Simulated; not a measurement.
# Zn2Te2: results and run times by method

Zn2Te2 has 4 atoms, and is taken here as neutral and with spin multiplicity 1. A run at the CCSD(T)/def2-SVP level (114 basis functions) needed 5.5 s, on 4 threads of an Arm Neoverse V1, building on an earlier run. Every run below took under a minute.

Neighbour distances: Zn–Te 2.53 Å, Zn–Zn 2.47 Å. Single points, computed with an electronic-structure code. Settings: no search from other starts. Hardware for each run: 4 threads of an Arm Neoverse V1.

| Method | Basis | Energy (hartree) | Correlation energy (hartree) | HOMO–LUMO gap (eV) | Wall time | Notes |
| --- | --- | --- | --- | --- | --- | --- |
| PBE-D4 | def2-TZVP (196 functions) | −4094.42772 | – | 1.57 | 3.1 s | core potential; started from an earlier run |
| revPBE-D4 | def2-TZVP (196 functions) | −4094.82390 | – | 1.61 | 3.1 s | core potential; started from an earlier run |
| r²SCAN-D4 | def2-TZVP (196 functions) | −4095.14981 | – | 1.93 | 8.0 s | core potential; started from an earlier run; also forces |
| HF | STO-3G (90 functions) | −16608.94677 | – | 7.92 | 3.8 s |  |
| B3LYP-D4 | def2-TZVP (196 functions) | −4095.24505 | – | 2.70 | 6.5 s | core potential; started from an earlier run |
| PBE0-D4 | def2-TZVP (196 functions) | −4094.49816 | – | 3.16 | 6.5 s | core potential; started from an earlier run |
| r²SCAN0-D4 | def2-TZVP (196 functions) | −4095.01991 | – | 3.39 | 11 s | core potential; started from an earlier run |
| PBE-QIDH | def2-TZVP (196 functions) | −4093.61199 | – | – | 10 s | 26 frozen orbitals; core potential; started from an earlier run |
| MP2 | def2-TZVP (196 functions) | −4091.47447 | −1.74206 | – | 6.0 s | 26 frozen orbitals; core potential; started from an earlier run |
| RPA@PBE | def2-TZVP (196 functions) | −4091.79347 | −2.16790 | – | 9.0 s | 26 frozen orbitals; core potential; started from an earlier run |
| CCSD(T) | def2-SVP (114 functions) | −4090.04354 | −0.81657 | – | 5.5 s | 26 frozen orbitals; core potential; started from an earlier run |

No ratio to PBE-D4/def2-TZVP is drawn for the higher levels, because of different settings or a start from an earlier run.

The CCSD(T)/def2-SVP run was launched with `dft run in.yaml --threads 4 --pin off --events-out ev --progress --plain --max-ram 3916MiB`.

Each time is the wall time of a single run on a shared host, where other jobs can slow it. The times of the program are those of a development build of December 2026. The results hold for the settings shown, and need not be converged.
